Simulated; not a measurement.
# The cost of calculations on Cu4Al7

The system is a supercell of composition Cu4Al7. A run at the r²SCAN level (11 atoms, 3×3×4 k mesh) needed 11 s, on 4 threads of an Intel Xeon Platinum 8488C (Sapphire Rapids). Every run below took under a minute.

Cell: 11 atoms, edges of 6.050, 6.050 and 4.887 Å, angles of 90°, 16.26 Å³ per atom. Single points with forces, run with an electronic-structure code. Settings: a 3×3×4 k mesh; no spin polarisation. Each one ran with 4 threads of an Intel Xeon Platinum 8488C (Sapphire Rapids).
- LDA (plane waves to 420 eV with PAW (an earlier set)): 5.0 s; no gap, largest force 0.165 eV/Å
- PBEsol (plane waves to 420 eV with PAW (an earlier set)): 5.6 s; no gap, largest force 0.083 eV/Å
- r²SCAN (plane waves to 500 eV with PAW (an earlier set)): 11 s; no gap, largest force 0.200 eV/Å

No ratio to LDA is drawn for r²SCAN, since the runs differ in settings.

The r²SCAN run was launched with `dft run input.yaml --threads 4 --pin off --max-ram 9420MiB --backend cpu --events-out ev --progress --plain --runs-dir out`.

Each time is the wall time of a single run on a shared host, where other jobs can slow it. The program was a development build of December 2026, and later builds may differ in speed. The results hold for the settings shown, and need not be converged.
